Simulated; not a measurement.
# C3H4O2: results and run times by method

C3H4O2 (SMILES O=CC=CO) has 9 atoms, and is taken here as neutral and with spin multiplicity 3, which need not be its ground state. A run at the CCSD(T)/def2-SVP level (90 basis functions) needed 2.3 min, on 1 thread of an Arm Neoverse V1. Every run below took under five minutes.

Neighbour distances: C–O 1.23 to 1.31 Å, C–C 1.36 to 1.43 Å, O–H 1.01 Å, C–H 1.08 to 1.10 Å. Single points, computed with an electronic-structure code. Settings: def2-SVP (90 functions); unrestricted. Hardware for each run: 1 thread of an Arm Neoverse V1.

| Method | Energy (hartree) | Correlation energy (hartree) | Wall time | Notes |
| --- | --- | --- | --- | --- |
| BLYP | −266.76536 | – | 23 s |  |
| PBE | −266.53732 | – | 22 s |  |
| r²SCAN | −266.69643 | – | 33 s |  |
| HF | −265.32410 | – | 6.6 s |  |
| B3LYP | −266.83766 | – | 19 s |  |
| CAM-B3LYP | −266.71895 | – | 22 s |  |
| PBE0 | −266.54104 | – | 20 s |  |
| MP2 | −266.04367 | −0.71957 | 7.2 s | 5 frozen orbitals |
| CCSD(T) | −266.11210 | −0.78800 | 2.3 min | 5 frozen orbitals |

No ratio to PBE is drawn for the higher levels, because of different settings or searches for a lower state. MP2 gives 91 % of the correlation energy of CCSD(T).

The CCSD(T) run was launched with `dft run molecule.yaml --threads 1 --pin off --max-ram 2610MiB --events-out events.jsonl --progress --plain --runs-dir runs`.

Each time is the wall time of a single run on a shared host, where other jobs can slow it. The times of the program are those of a development build of December 2026. Unless noted, its times include a search for a lower state from other starts. Results belong to these settings; their convergence is not shown here.
